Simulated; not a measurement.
# Bi3Te2: results and run times by method

Bi3Te2 has 5 atoms, and is taken here with a charge of −1 and with spin multiplicity 1. A run at the CCSD(T)/def2-SVPD level (166 basis functions) took 51 s, on 4 threads of an Intel Xeon 6975P-C (Granite Rapids), building on an earlier run. Every run below took under a minute.

Neighbour distances: Bi–Bi 2.99 to 3.16 Å, Bi–Te 2.76 to 2.92 Å. Single points, run with an electronic-structure code. Settings: no search from other starts; core potential; started from an earlier run. Hardware for each run: 4 threads of an Intel Xeon 6975P-C (Granite Rapids).

| Method | Basis | Energy (hartree) | Correlation energy (hartree) | HOMO–LUMO gap (eV) | Wall time | Notes |
| --- | --- | --- | --- | --- | --- | --- |
| PBE-D4 | def2-TZVPD (286 functions) | −1180.34244 | – | 1.22 | 3.5 s | also forces |
| revPBE-D4 | def2-TZVPD (286 functions) | −1180.58777 | – | 1.24 | 2.9 s |  |
| r²SCAN-D4 | def2-TZVPD (286 functions) | −1180.75695 | – | 1.40 | 5.5 s |  |
| CAM-B3LYP-D4 | def2-TZVPD (286 functions) | −1180.13476 | – | 4.20 | 9.0 s |  |
| PBE0-D4 | def2-TZVPD (286 functions) | −1180.28427 | – | 2.48 | 8.0 s |  |
| r²SCAN0-D4 | def2-TZVPD (286 functions) | −1180.52358 | – | 2.58 | 9.0 s |  |
| MP2 | def2-TZVPD (286 functions) | −1177.16826 | −2.26322 | – | 12 s | 20 frozen orbitals |
| CCSD(T) | def2-SVPD (166 functions) | −1175.54184 | −0.67257 | – | 51 s | 20 frozen orbitals |

No ratio to PBE-D4/def2-TZVPD is drawn for the higher levels, since the runs differ in settings.

The CCSD(T)/def2-SVPD run was launched with `dft run in.yaml --threads 4 --pin off --events-out ev --progress --plain --max-ram 4787MiB`.

Each time is the wall time of a single run on a shared host, where other jobs can slow it. The program was a development build of December 2026, and later builds may differ in speed. Results belong to these settings; their convergence is not shown here.
